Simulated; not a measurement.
# How long does PBE0 take for CH2CuFO2?

CH2CuFO2 has 7 atoms, and is taken here as neutral and with spin multiplicity 3, which need not be its ground state. A run at the PBE0/def2-TZVPD level (223 basis functions) needed 89 s, on 1 thread of an Arm Neoverse V1. Every run below took under five minutes.

Neighbour distances include: Cu–F 1.85 Å, Cu–O 2.22 Å, Cu–C 1.79 Å, C–O 1.13 Å. Single point, run with an electronic-structure code. Settings: def2-TZVPD (223 functions); unrestricted. PBE0 took 89 s on 1 thread of an Arm Neoverse V1. Result: energy −1929.63939 hartree.

Another geometry was used too. Neighbour distances include: Cu–F 1.75 Å, Cu–O 2.13 Å, Cu–C 1.75 Å, C–O 1.14 Å. Single point, computed with an electronic-structure code. Settings: def2-SVP (97 functions); unrestricted; no search from other starts. r²SCAN-D4 took 10 s on 1 thread of an Arm Neoverse V1. Result: energy −1929.43184 hartree.

The PBE0/def2-TZVPD run was launched with `dft run input.yaml --threads 1 --pin off --max-ram 2610MiB --events-out events.jsonl --progress --plain --runs-dir runs`.

Each time is the wall time of a single run on a host shared with other jobs, which makes it rough. The times of the program are those of a development build of December 2026. Unless noted, its times include a search for a lower state from other starts. The results hold for the settings shown, and need not be converged.
